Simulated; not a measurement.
# C4H7BO2Se: results and run times by method

C4H7BO2Se (SMILES OB(O)C1C=CC[Se]1) has 15 atoms, and is taken here as neutral and with spin multiplicity 1. A run at the CCSD(T)/def2-SVP level (165 basis functions) took 85 s, on 4 threads of an Arm Neoverse V1. Every run below took under five minutes.

Neighbour distances include: C–Se 1.99 to 2.02 Å, B–O 1.37 Å, C–C 1.34 to 1.50 Å, B–C 1.58 Å. Single points, computed with an electronic-structure code. Each one ran with 4 threads of an Arm Neoverse V1.

| Method | Basis | Energy (hartree) | Correlation energy (hartree) | Wall time | Notes |
| --- | --- | --- | --- | --- | --- |
| MP2 | def2-TZVPP (363 functions) | −2731.52879 | −1.49601 | 16 s | 16 frozen orbitals |
| CCSD(T) | def2-SVP (165 functions) | −2730.66197 | −1.31065 | 85 s | 16 frozen orbitals |

No ratio is drawn from the two times, since the runs differ in settings.

Another geometry was used too. Neighbour distances include: C–Se 1.98 to 2.00 Å, B–O 1.35 Å, C–C 1.32 to 1.49 Å, B–C 1.60 Å. Single point, computed with an electronic-structure code. Settings: def2-SVP (165 functions); no search from other starts. r²SCAN-D4 took 3.0 s on 4 threads of an Arm Neoverse V1. Result: energy −2732.85605 hartree.

The CCSD(T)/def2-SVP run was launched with `dft run input.yaml --threads 4 --pin off --max-ram 7830MiB --events-out events.jsonl --progress --plain --runs-dir runs`.

Times are wall-clock times, each measured once on a host shared with other jobs, which makes it rough. The times of the program are those of a development build of December 2026. Unless noted, its times include a search for a lower state from other starts. Results belong to these settings; their convergence is not shown here.
